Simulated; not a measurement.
# Ti2Al5: results and run times by method

Ti2Al5 has 7 atoms, and is taken here as neutral and with spin multiplicity 2. A run at the CCSD(T)/def2-SVP level (152 basis functions) took 4.8 min, on 4 threads of an Arm Neoverse V2, building on an earlier run. Every run below took under five minutes.

Neighbour distances: Ti–Ti 2.98 Å, Ti–Al 2.63 to 2.70 Å, Al–Al 2.48 to 3.02 Å. Single points, computed with an electronic-structure code. Settings: unrestricted; no search from other starts. Each one ran with 4 threads of an Arm Neoverse V2.

| Method | Basis | Energy (hartree) | Correlation energy (hartree) | Dipole (D) | Wall time | Notes |
| --- | --- | --- | --- | --- | --- | --- |
| PBE-D4 | def2-TZVP (275 functions) | −2909.98771 | – | 4.09 | 42 s | started from an earlier run; also forces |
| HF | STO-3G (81 functions) | −2874.15728 | – | – | 4.7 s |  |
| HSE06-D4 | def2-TZVP (275 functions) | −2910.03939 | – | – | 99 s | started from an earlier run |
| PBE0-D4 | def2-TZVP (275 functions) | −2910.08261 | – | – | 63 s | started from an earlier run |
| MP2 | def2-TZVP (275 functions) | −2907.29582 | −0.95585 | – | 2.4 min | 35 frozen orbitals; started from an earlier run |
| RPA@PBE | def2-TZVP (275 functions) | −2907.89279 | −1.89362 | – | 50 s | 35 frozen orbitals; started from an earlier run |
| CCSD(T) | def2-SVP (152 functions) | −2906.59391 | −0.88841 | – | 4.8 min | 35 frozen orbitals; started from an earlier run |

No ratio to PBE-D4/def2-TZVP is drawn for the higher levels, since the runs differ in settings. ⟨S²⟩ of the unrestricted determinant reaches 4.26, against 0.75 for a pure spin state. The T1 diagnostic reaches 0.081, so coupled cluster is less dependable here than usual.

The CCSD(T)/def2-SVP run was launched with `dft run in.yaml --threads 4 --pin off --events-out ev --progress --plain --max-ram 4787MiB`.

Each time is the wall time of a single run on a shared host, where other jobs can slow it. The program was a development build of December 2026, and later builds may differ in speed. Results belong to these settings; their convergence is not shown here.
